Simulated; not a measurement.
# C4H9I at 4 levels of theory: results, times and hardware

C4H9I (SMILES CCC(C)I) has 14 atoms, and is taken here as neutral and with spin multiplicity 1. A run at the CCSD(T)/def2-SVP level (127 basis functions) took 44 s, on 2 threads of an Arm Neoverse V1. Every run below took under a minute.

Neighbour distances: C–I 2.20 Å, C–C 1.51 to 1.52 Å, C–H 1.10 to 1.11 Å. Single points, run with an electronic-structure code. Settings: core potential. Each run used 2 threads of an Arm Neoverse V1.
- PBE0 (def2-SVPD, 187 functions; also forces): 11 s; energy −455.26583 hartree, HOMO–LUMO gap 6.25 eV, dipole 2.30 D
- MP2 (def2-TZVPP, 300 functions; 8 frozen orbitals): 14 s; energy −454.64590 hartree, correlation energy −1.21114 hartree
- CCSD(T) (def2-SVP, 127 functions; 8 frozen orbitals): 44 s; energy −454.04365 hartree, correlation energy −0.78872 hartree

No ratio to PBE0/def2-SVPD is drawn for MP2/def2-TZVPP or CCSD(T)/def2-SVP, since the runs differ in settings.

Another geometry was used too. Neighbour distances: C–I 2.19 Å, C–C 1.51 to 1.53 Å, C–H 1.09 Å. Single point, computed with an electronic-structure code. Settings: def2-SVP (127 functions); no search from other starts; core potential. r²SCAN-D4 took 3.3 s on 2 threads of an Arm Neoverse V1. Result: energy −455.44883 hartree.

The CCSD(T)/def2-SVP run was launched with `dft run input.yaml --threads 2 --pin off --max-ram 4350MiB --events-out events.jsonl --progress --plain --runs-dir runs`.

Each time is the wall time of a single run on a shared host, where other jobs can slow it. The times of the program are those of a development build of December 2026. Unless noted, its times include a search for a lower state from other starts. Results belong to these settings; their convergence is not shown here.
